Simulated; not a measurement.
# Timings for C6H6: PBE, MP2 and more

C6H6 (SMILES C#CC=CC=C) has 12 atoms, and is taken here as neutral and with spin multiplicity 1. A run at the MP2/def2-QZVPP level (516 basis functions) needed 45 s, on 8 threads of an Intel Xeon at 2.5 GHz (Skylake/Cascade Lake).

Neighbour distances: C–C 1.20 to 1.44 Å, C–H 1.06 to 1.09 Å. Single points, run with an electronic-structure code. Hardware for each run: 8 threads of an Intel Xeon at 2.5 GHz (Skylake/Cascade Lake).

| Method | Basis | Energy (hartree) | Correlation energy (hartree) | Wall time | Notes |
| --- | --- | --- | --- | --- | --- |
| LDA | def2-TZVPP | −230.05235 | – | 2.4 s |  |
| PBE-D4 | def2-TZVPP | −231.92345 | – | 3.1 s |  |
| r²SCAN-D4 | def2-TZVPP | −232.08429 | – | 4.4 s |  |
| B3LYP-D4 | def2-TZVPP | −232.25236 | – | 3.9 s |  |
| PBE0-D4 | def2-SVP (114 functions) | −231.68852 | – | 1.9 s |  |
| ωB97M-V | def2-TZVPP | −232.12028 | – | 7.4 s |  |
| B2PLYP | def2-TZVPP | −232.01852 | – | 8.3 s | 6 frozen orbitals |
| MP2 | def2-QZVPP (516 functions) | −231.69108 | −0.99571 | 45 s | 6 frozen orbitals |
| CCSD(T) | def2-TZVPP | −231.70635 | −1.02074 | 2.3 min | 6 frozen orbitals |

At the same numerical settings on the same kind of machine, ωB97M-V/def2-TZVPP took about 2.4 times as long as PBE-D4/def2-TZVPP, B2PLYP/def2-TZVPP about 2.7 times and CCSD(T)/def2-TZVPP about 44 times. No ratio to PBE-D4/def2-TZVPP is drawn for PBE0-D4/def2-SVP or MP2/def2-QZVPP, since the runs differ in settings.

The MP2/def2-QZVPP run was launched with `dft run input.yaml --threads 8 --pin off --max-ram 22528MiB --backend cpu --events-out ev --progress --plain --runs-dir out`.

Times are wall-clock times, each measured once on a shared host, where other jobs can slow it. The program was a development build of December 2026, and later builds may differ in speed. Unless noted, its times include a search for a lower state from other starts. Results belong to these settings; their convergence is not shown here.
